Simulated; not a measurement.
# How long does CCSD(T) take for CH10OSi2?

CH10OSi2 has 14 atoms, and is taken here as neutral and with spin multiplicity 1. A run at the CCSD(T)/def2-TZVPP level (286 basis functions) needed 77 s, on 8 threads of a virtual AMD Turin. Every run below took under five minutes.

Neighbour distances include: Si–Si 2.35 Å, Si–O 1.65 Å, C–O 1.41 Å, Si–H 1.48 to 1.49 Å. No bond of normal length joins CH8OSi2 and H2, which come within 2.63 Å. The geometry need not be a minimum. Single points, run with an electronic-structure code. Each one ran with 8 threads of a virtual AMD Turin.

| Method | Basis | Energy (hartree) | Correlation energy (hartree) | HOMO–LUMO gap (eV) | Wall time | Notes |
| --- | --- | --- | --- | --- | --- | --- |
| BLYP-D4 | def2-TZVPP (286 functions) | −698.34562 | – | – | 1.6 s |  |
| PBE-D4 | def2-TZVPP (286 functions) | −697.93446 | – | – | 1.6 s |  |
| B97M-V | def2-TZVPP (286 functions) | −698.21266 | – | – | 5.5 s |  |
| r²SCAN-D4 | def2-TZVPP (286 functions) | −698.26391 | – | – | 2.4 s |  |
| HF | STO-3G (38 functions) | −688.24381 | – | – | 0.35 s |  |
| B3LYP-D4 | def2-TZVPP (286 functions) | −698.45752 | – | – | 1.8 s |  |
| PBE0-D4 | def2-TZVPP (286 functions) | −698.00591 | – | 7.37 | 2.5 s |  |
| ωB97M-V | def2-TZVPP (286 functions) | −698.26405 | – | – | 4.0 s |  |
| B2PLYP | def2-TZVPP (286 functions) | −698.04460 | – | – | 3.4 s | 12 frozen orbitals |
| MP2 | def2-QZVPP (554 functions) | −697.25356 | −0.75069 | – | 14 s | 12 frozen orbitals |
| RPA@PBE | def2-TZVPP (286 functions) | −697.67879 | −1.26030 | – | 3.4 s | 12 frozen orbitals |
| CCSD(T) | def2-TZVPP (286 functions) | −697.26880 | −0.79042 | – | 77 s | 12 frozen orbitals |

With matching settings and hardware, B2PLYP/def2-TZVPP took about 2.2 times as long as PBE-D4/def2-TZVPP, RPA@PBE/def2-TZVPP about 2.2 times and CCSD(T)/def2-TZVPP about 49 times. No ratio to PBE-D4/def2-TZVPP is drawn for MP2/def2-QZVPP, since the runs differ in settings.

The CCSD(T)/def2-TZVPP run was launched with `dft run in.yaml --threads 8 --pin off --events-out ev --progress --plain --max-ram 19148MiB`.

Times are wall-clock times, each measured once on a host shared with other jobs, which makes it rough. The times of the program are those of a development build of December 2026. Unless noted, its times include a search for a lower state from other starts. Results belong to these settings; their convergence is not shown here.
